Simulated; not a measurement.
# How long does r²SCAN take for Ti3W3?

The system is a slab of composition Ti3W3. A run at the r²SCAN level (6 atoms, 13×13×1 k mesh) took 45 s, on 2 threads of an Arm Neoverse V1. Every run below took under a minute.

Cell: 6 atoms, edges of 2.772, 2.772 and 26.204 Å, angles of 90°, 90° and 110°. Single points with forces and stress, computed with an electronic-structure code. Settings: a 13×13×1 k mesh; no spin polarisation. Each one ran with 2 threads of an Arm Neoverse V1.
- PBE (plane waves to 420 eV with PAW): 22 s; no gap, largest force 0.438 eV/Å
- r²SCAN (plane waves to 500 eV with PAW): 45 s; no gap, largest force 0.553 eV/Å

No ratio is drawn from the two times, since the runs differ in settings.

The r²SCAN run was launched with `dft run input.yaml --threads 2 --pin off --max-ram 5632MiB --backend cpu --events-out ev --progress --plain --runs-dir out`.

Times are wall-clock times, each measured once on a shared host, where other jobs can slow it. The program was a development build of December 2026, and later builds may differ in speed. The results hold for the settings shown, and need not be converged.
